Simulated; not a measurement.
# What PBE and PBE0 cost for CoH4O2Cl2

CoH4O2Cl2 has 9 atoms, and is taken here with a charge of −1 and with spin multiplicity 1. A run at the PBE0-D4/def2-TZVPD level (256 basis functions) finished in 3.2 s, on 4 threads of an AMD EPYC 9R45 (Zen 5). Every run below took under ten seconds.

Neighbour distances: Co–Cl 2.21 Å, Co–O 2.04 Å, O–H 0.97 to 0.99 Å. Single points, run with an electronic-structure code. Settings: def2-TZVPD (256 functions); no search from other starts. Hardware for each run: 4 threads of an AMD EPYC 9R45 (Zen 5).
- PBE-D4 (started from an earlier run): 1.2 s; energy −2455.54102 hartree, HOMO–LUMO gap 0.35 eV
- r²SCAN-D4 (started from an earlier run): 2.2 s; energy −2456.14261 hartree, HOMO–LUMO gap 0.85 eV
- PBE0-D4: 3.2 s; energy −2455.58572 hartree, HOMO–LUMO gap 2.32 eV

No ratio to PBE-D4 is drawn for r²SCAN-D4 or PBE0-D4, because of different settings or a start from an earlier run. The highest filled level lies above zero in at least one run, where the extra charge is then held only by the finite basis.

The PBE0-D4 run was launched with `dft run in.yaml --threads 4 --pin off --events-out ev --progress --plain --max-ram 8704MiB`.

Each time is the wall time of a single run on a host shared with other jobs, which makes it rough. The times of the program are those of a development build of December 2026. Results belong to these settings; their convergence is not shown here.
